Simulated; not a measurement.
# How long does B2PLYP take for CAs?

CAs has 2 atoms, and is taken here as neutral and with spin multiplicity 2. A run at the B2PLYP/def2-QZVPP level (146 basis functions) needed 46 s, on 1 thread of an Arm Neoverse V1.

Neighbour distances: C–As 1.84 Å. Single points, run with an electronic-structure code. Settings: def2-QZVPP (146 functions); unrestricted. Each run used 1 thread of an Arm Neoverse V1.

| Method | Energy (hartree) | Wall time | Notes |
| --- | --- | --- | --- |
| BLYP | −2273.92387 | 14 s |  |
| PBE | −2273.48912 | 10 s |  |
| B97M-V | −2273.44543 | 53 s |  |
| r²SCAN | −2273.83338 | 36 s |  |
| HF | −2272.00473 | 19 s |  |
| B3LYP | −2273.90738 | 22 s |  |
| PBE0 | −2273.53855 | 20 s |  |
| ωB97M-V | −2273.71956 | 84 s |  |
| B2PLYP | −2273.41671 | 46 s | 15 frozen orbitals |

No ratio to PBE is drawn for the higher levels, because of searches for a lower state. ⟨S²⟩ of the unrestricted determinant reaches 2.18, against 0.75 for a pure spin state.

The B2PLYP run was launched with `dft run in.yaml --threads 1 --pin off --events-out ev --progress --plain --max-ram 2393MiB`.

Each time is the wall time of a single run on a host shared with other jobs, which makes it rough. The times of the program are those of a development build of December 2026. Unless noted, its times include a search for a lower state from other starts. The results hold for the settings shown, and need not be converged.
